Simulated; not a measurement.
# Ti3O6: results and run times by method

Ti3O6 has 9 atoms, and is taken here with a charge of −1 and with spin multiplicity 4, which need not be its ground state. A run at the MP2/def2-SVPD level (240 basis functions) took 31 s, on 4 threads of an Arm Neoverse V1, building on an earlier run. Every run below took under five minutes.

Neighbour distances: Ti–Ti 2.75 to 3.44 Å, Ti–O 1.64 to 1.96 Å. Single points, run with an electronic-structure code. Settings: unrestricted; no search from other starts. Hardware for each run: 4 threads of an Arm Neoverse V1.

| Method | Basis | Energy (hartree) | Correlation energy (hartree) | Wall time | Notes |
| --- | --- | --- | --- | --- | --- |
| BLYP-D4 | def2-TZVPD (384 functions) | −3000.53884 | – | 54 s | started from an earlier run |
| PBE-D4 | def2-TZVPD (384 functions) | −2999.35938 | – | 28 s | started from an earlier run |
| r²SCAN-D4 | def2-TZVPD (384 functions) | −3000.15203 | – | 2.1 min | started from an earlier run |
| HF | def2-TZVPD (384 functions) | −2994.99556 | – | 1.9 min | started from an earlier run |
| B3LYP-D4 | 6-31G (135 functions) | −2999.98584 | – | 18 s |  |
| PBE0-D4 | def2-TZVPD (384 functions) | −2999.31759 | – | 63 s | started from an earlier run |
| MP2 | def2-SVPD (240 functions) | −2996.21985 | −2.07429 | 31 s | 21 frozen orbitals; started from an earlier run |

No ratio to PBE-D4/def2-TZVPD is drawn for the higher levels, because of different settings or a start from an earlier run.

The MP2/def2-SVPD run was launched with `dft run in.yaml --threads 4 --pin off --events-out ev --progress --plain --max-ram 6963MiB`.

Times are wall-clock times, each measured once on a shared host, where other jobs can slow it. The times of the program are those of a development build of December 2026. Results belong to these settings; their convergence is not shown here.
